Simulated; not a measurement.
# Timings for CHO2: r²SCAN and CCSD(T)

CHO2 (SMILES O=[C-]O) has 4 atoms, and is taken here with a charge of −1 and with spin multiplicity 3, which need not be its ground state. A run at the CCSD(T)/def2-TZVPPD level (134 basis functions) took 81 s, on 2 threads of an Intel Xeon at 2.5 GHz (Skylake/Cascade Lake). Every run below took under five minutes.

Neighbour distances: C–O 1.19 to 1.29 Å, O–H 1.03 Å. Single point, computed with an electronic-structure code. Settings: def2-TZVPPD (134 functions); unrestricted. CCSD(T) (3 frozen orbitals) took 81 s on 2 threads of an Intel Xeon at 2.5 GHz (Skylake/Cascade Lake). Result: energy −188.81186 hartree, correlation energy −0.63996 hartree.

Another geometry was used too. Neighbour distances: C–O 1.23 to 1.63 Å, O–H 0.96 Å. Single point, run with an electronic-structure code. Settings: def2-SVPD (74 functions); unrestricted; no search from other starts. r²SCAN-D4 took 7.9 s on 2 threads of an Intel Xeon at 2.5 GHz (Skylake/Cascade Lake). Result: energy −188.80552 hartree.

A busy host probably lengthened the run of r²SCAN-D4.

The CCSD(T)/def2-TZVPPD run was launched with `dft run input.yaml --threads 2 --pin off --max-ram 4350MiB --events-out events.jsonl --progress --plain --runs-dir runs`.

Each time is the wall time of a single run on a host shared with other jobs, which makes it rough. The times of the program are those of a development build of December 2026. Unless noted, its times include a search for a lower state from other starts. The results hold for the settings shown, and need not be converged.
